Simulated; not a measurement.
# What HF and r²SCAN cost for C2H7InO3

C2H7InO3 (SMILES C[OH+][In-2]1[OH+][CH]1O) has 13 atoms, and is taken here as neutral and with spin multiplicity 1. A run at the r²SCAN-D4/def2-SVP level (131 basis functions) finished in 5.1 s, on 2 threads of an Intel Xeon at 2.5 GHz (Skylake/Cascade Lake). Every run below took under ten seconds.

Neighbour distances include: In–O 2.46 to 2.53 Å, In–C 2.44 Å, C–O 1.41 to 1.50 Å, O–H 0.96 to 0.99 Å. Single points, computed with an electronic-structure code. Hardware for each run: 2 threads of an Intel Xeon at 2.5 GHz (Skylake/Cascade Lake).

| Method | Basis | Energy (hartree) | Wall time | Notes |
| --- | --- | --- | --- | --- |
| r²SCAN-D4 | def2-SVP (131 functions) | −495.86927 | 5.1 s | no search from other starts; core potential |
| HF | STO-3G (59 functions) | −5983.20166 | 2.0 s |  |

No cost ratio is given, since the runs differ in settings.

The r²SCAN-D4/def2-SVP run was launched with `dft run input.yaml --threads 2 --pin off --max-ram 4350MiB --events-out events.jsonl --progress --plain --runs-dir runs`.

Each time is the wall time of a single run on a host shared with other jobs, which makes it rough. The program was a development build of December 2026, and later builds may differ in speed. Unless noted, its times include a search for a lower state from other starts. Results belong to these settings; their convergence is not shown here.
